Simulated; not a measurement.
How long does PBE0 take for C3H7GeN?

C3H7GeN (SMILES [CH3][GeH]([CH3])[C]#N) has 12 atoms, and is taken here as neutral and with spin multiplicity 1. A geometry optimisation at the PBE0-D4/def2-SVP level (123 basis functions) finished in 39 s, on 1 thread of an Arm Neoverse V2. Every run below took under a minute.

Neighbour distances at the start: Ge–C 1.95 to 1.96 Å, C–N 1.17 Å, Ge–H 1.55 Å, C–H 1.11 Å. Geometry optimisations, computed with an electronic-structure code. Settings: def2-SVP (123 functions). Hardware for each run: 1 thread of an Arm Neoverse V2.

Method   Energy (hartree)  Dipole (D)  Wall time
PBE-D4   −2249.35571       4.25        30 s
PBE0-D4  −2249.43077       4.35        39 s

No cost ratio is given, because of possibly different numbers of steps.

The PBE0-D4 run was launched with:
    dft run input.yaml --threads 1 --pin off --max-ram 2560MiB --backend cpu --events-out ev --progress --plain --runs-dir out

Times are wall-clock times, each measured once on a host shared with other jobs, which makes it rough. The times of the program are those of a development build of December 2026. Unless noted, its times include a search for a lower state from other starts. The results hold for the settings shown, and need not be converged.
